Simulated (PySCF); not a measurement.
# How long does PBE0 take for C6H9PS?

C6H9PS (SMILES C#CP(C)(=S)C=CC) has 17 atoms, and is taken here as neutral and with spin multiplicity 1. An NMR calculation at the PBE0/pcseg-1 level (165 basis functions) took 17 s in PySCF, on 1 thread of an Arm Neoverse V2. Every run below took under a minute.

Neighbour distances: P–S 1.94 Å, C–P 1.77 to 1.83 Å, C–C 1.20 to 1.48 Å, C–H 1.05 to 1.09 Å. NMR calculations, run with PySCF 2.14.0 (with in-house routines). Settings: density fitting. Each run used 1 thread of an Arm Neoverse V2.
- PW91 (pcSseg-0, 98 functions; continuum solvent, methanol; also field gradients and a triplet excitation): 10 s; mean C shielding 101.5 ppm, mean H shielding 29.78 ppm, HOMO–LUMO gap 3.94 eV
- PBE0 (pcseg-1, 165 functions): 17 s; mean C shielding 110.2 ppm, mean H shielding 28.78 ppm, HOMO–LUMO gap 5.43 eV

No cost ratio is given, since the runs differ in settings.

Times are wall-clock times, each measured once on a shared host, where other jobs can slow it. Results belong to these settings; their convergence is not shown here.
